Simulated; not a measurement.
# How long does CCSD(T) take for B2As?

B2As has 3 atoms, and is taken here as neutral and with spin multiplicity 4, which need not be its ground state. A run at the CCSD(T)/def2-TZVPP level (110 basis functions) finished in 5.5 s, on 4 threads of an Arm Neoverse V1, building on an earlier run.

Neighbour distances: B–As 1.93 Å, B–B 1.75 Å. Single points, run with an electronic-structure code. Settings: unrestricted; started from an earlier run. Each one ran with 4 threads of an Arm Neoverse V1.

| Method | Basis | Energy (hartree) | Correlation energy (hartree) | Wall time | Notes |
| --- | --- | --- | --- | --- | --- |
| LDA | def2-TZVP (110 functions) | −2281.53190 | – | 0.50 s | no search from other starts |
| PBE-D4 | def2-TZVP (110 functions) | −2284.97122 | – | 0.85 s | no search from other starts |
| r²SCAN-D4 | def2-TZVP (110 functions) | −2285.34965 | – | 2.3 s | no search from other starts |
| HF | def2-TZVP (110 functions) | −2283.40749 | – | 0.65 s | no search from other starts |
| B3LYP-D4 | def2-TZVP (110 functions) | −2285.42434 | – | 1.2 s | no search from other starts |
| PBE0-D4 | def2-TZVP (110 functions) | −2285.04090 | – | 1.9 s |  |
| ωB97M-V | def2-TZVP (110 functions) | −2285.22310 | – | 4.1 s | no search from other starts |
| PBE-QIDH | def2-TZVP (110 functions) | −2284.69924 | – | 1.6 s | 11 frozen orbitals; no search from other starts |
| MP2 | def2-TZVP (110 functions) | −2283.78658 | −0.37905 | 0.75 s | 11 frozen orbitals; no search from other starts |
| RPA@PBE | def2-TZVP (110 functions) | −2284.00524 | −0.63546 | 1.3 s | 11 frozen orbitals; no search from other starts |
| CCSD(T) | def2-TZVPP (110 functions) | −2283.82645 | −0.41893 | 5.5 s | 11 frozen orbitals; no search from other starts |

No ratio to PBE-D4/def2-TZVP is drawn for the higher levels, because of different settings or a start from an earlier run. ⟨S²⟩ of the unrestricted determinant reaches 3.94, against 3.75 for a pure spin state.

The CCSD(T)/def2-TZVPP run was launched with `dft run in.yaml --threads 4 --pin off --events-out ev --progress --plain --max-ram 3916MiB`.

Times are wall-clock times, each measured once on a host shared with other jobs, which makes it rough. The times of the program are those of a development build of December 2026. Unless noted, its times include a search for a lower state from other starts. The results hold for the settings shown, and need not be converged.
